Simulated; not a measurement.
# The cost of calculations on Mo17S36

The system is a supercell of composition Mo17S36 with a charge of −3 per cell. A run at the HSE06 level (53 atoms, 1×1×1 shifted k mesh) finished in 1.8 min, on one NVIDIA H100 GPU and 2 threads of an AMD EPYC 7R13 (Zen 3), building on an earlier run. Every run below took under five minutes.

Cell: 53 atoms, edges of 9.367, 9.367 and 12.083 Å, angles of 90°, 90° and 120°, 17.32 Å³ per atom. Single points with forces, run with an electronic-structure code. Settings: a 1×1×1 shifted k mesh; spin-polarised; total moment held. Each run used one NVIDIA H100 GPU and 2 threads of an AMD EPYC 7R13 (Zen 3).
- PBE (plane waves to 550 eV with PAW (an earlier set)): 13 s; gap 0.22 eV, largest force 0.023 eV/Å, net moment 1.00 μB
- r²SCAN (plane waves to 500 eV with PAW (an earlier set)): 13 s; gap 0.36 eV, largest force 0.242 eV/Å, net moment 1.00 μB
- HSE06 (plane waves to 420 eV with PAW (an earlier set); started from an earlier run; also populations, field gradients and analysis of states): 1.8 min; largest force 0.595 eV/Å

No ratio to PBE is drawn for r²SCAN or HSE06, since the runs differ in settings. At one k point in this cell, the results of HSE06 may be off.

Each time is the wall time of a single run on a shared host, where other jobs can slow it. Other jobs may have used the GPU too. The program was a development build of December 2026, and later builds may differ in speed. With spin, its times can include a search for a lower state. Gaps lie between the cell's highest filled and lowest empty level on the k mesh. The 1×1×1 mesh is coarse, and a denser one would cost more. Results belong to these settings; their convergence is not shown here.
